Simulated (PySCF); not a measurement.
# What r²SCAN and TPSSh cost for Eu2O2F2

Eu2O2F2 has 6 atoms, and is taken here as neutral and with spin multiplicity 1. A run at the TPSSh level (122 basis functions) needed 13 s in PySCF, on 2 threads of an Arm Neoverse V1, building on an earlier run. Every run below took under a minute.

Neighbour distances: Eu–Eu 3.21 Å, Eu–F 2.07 Å, Eu–O 2.10 Å. Single points with forces, computed with PySCF 2.14.0. Settings: Eu lcecp-1-SVP with ECP52, O def2-SVP, F def2-SVP (122 functions); density fitting; 6 f electrons in the core, outside the multiplicity; started from an earlier run. Hardware for each run: 2 threads of an Arm Neoverse V1.

| Method | Energy (hartree) | HOMO–LUMO gap (eV) | Wall time |
| --- | --- | --- | --- |
| TPSS | −420.91130 | 3.80 | 14 s |
| r²SCAN | −420.74489 | 4.33 | 14 s |
| HF | −418.40883 | 10.79 | 6.9 s |
| TPSSh | −420.85076 | 4.56 | 13 s |

No ratio to TPSS is drawn for TPSSh, because of a start from an earlier run.

The TPSSh run was launched with `OMP_NUM_THREADS=2 python run.py`.

Times are wall-clock times, each measured once on a host shared with other jobs, which makes it rough. Results belong to these settings; their convergence is not shown here.
